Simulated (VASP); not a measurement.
Co2SbAs: results and run times by method

The system is a crystal of composition Co2SbAs. A run at the r²SCAN level (4 atoms, 5×5×3 k mesh) took 2.2 min in VASP, with 1 MPI rank on an Intel Xeon Platinum 8259CL (Cascade Lake). Every run below took under five minutes.

Cell: 4 atoms, space group P-6m2, edges of 3.726, 3.726 and 5.129 Å, angles of 90°, 90° and 120°, 15.42 Å³ per atom. Single points with forces and stress, run with VASP 6.6.1.

Method  Basis                     k mesh   Gap (eV)  Pressure (GPa)  Largest force (eV/Å)  Net moment (μB)  Wall time  Hardware                                                 Notes
PBE     PAW (As, Co, Sb), 600 eV  8×8×5    none      −0.4            0.031                 0.00             84 s       1 MPI rank, Intel Xeon Platinum 8488C (Sapphire Rapids)  spin-polarised; also populations
PBEsol  PAW (As, Co, Sb), 600 eV  12×12×8  none      −6.6            0.028                 –                2.1 min    1 MPI rank, Intel Xeon (Emerald Rapids)                  no spin polarisation
r²SCAN  PAW (As, Co, Sb), 660 eV  5×5×3    none      −3.8            0.058                 0.02             2.2 min    1 MPI rank, Intel Xeon Platinum 8259CL (Cascade Lake)    spin-polarised; also populations

No ratio to PBE is drawn for r²SCAN, since the runs differ in hardware and settings. The time of r²SCAN includes a first step with PBE, which took 41 s.

Each step of the r²SCAN run was launched with:
    mpirun -np 1 vasp_std > vasp.out

Each time is the wall time of a single run on a host shared with other jobs, which makes it rough. Some runs may not have reached the lowest state. The results hold for the settings shown, and need not be converged.
